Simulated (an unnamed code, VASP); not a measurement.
# What r²SCAN cost for CsTlO2

The system is a crystal of composition CsTlO2. A relaxation of cell and atoms at the r²SCAN+rVV10 level (8 atoms, 6×6×6 k mesh) took 2.2 h in VASP, with 1 MPI rank on an Intel Xeon (Emerald Rapids).

Starting cell: 8 atoms, space group I-42d, edges of 6.135 Å, angles of 115.9°, 115.9° and 97.3°, 21.48 Å³ per atom. Relaxation of cell and atoms, run with VASP 6.6.1. Settings: plane waves to 660 eV with PAW (Cs_sv, O, Tl_d); a 6×6×6 k mesh; no spin polarisation. r²SCAN+rVV10 took 2.2 h with 1 MPI rank on an Intel Xeon (Emerald Rapids). Result: relaxed volume 21.39 Å³/atom, gap 0.98 eV.

The time of r²SCAN+rVV10 includes a first relaxation with PBE, which took 28 min.

Starting cell: 8 atoms, space group P1, edges of 6.148, 6.097 and 6.024 Å, angles of 116.2°, 116.4° and 96.3°, 20.99 Å³ per atom. Relaxation of cell and atoms, computed with the unnamed code. Settings: plane waves to 420 eV with PAW; a 4×4×4 k mesh; no spin polarisation; PBEsol. Result: relaxed volume 21.15 Å³/atom, gap 0.97 eV.

Each step of the r²SCAN+rVV10 run was launched with `mpirun -np 1 vasp_std > vasp.out`.

Times are wall-clock times, each measured once on a host shared with other jobs, which makes it rough. The unnamed code was a development build of December 2026. Gaps are read on the k mesh, which can miss the band edges. The results hold for the settings shown, and need not be converged.
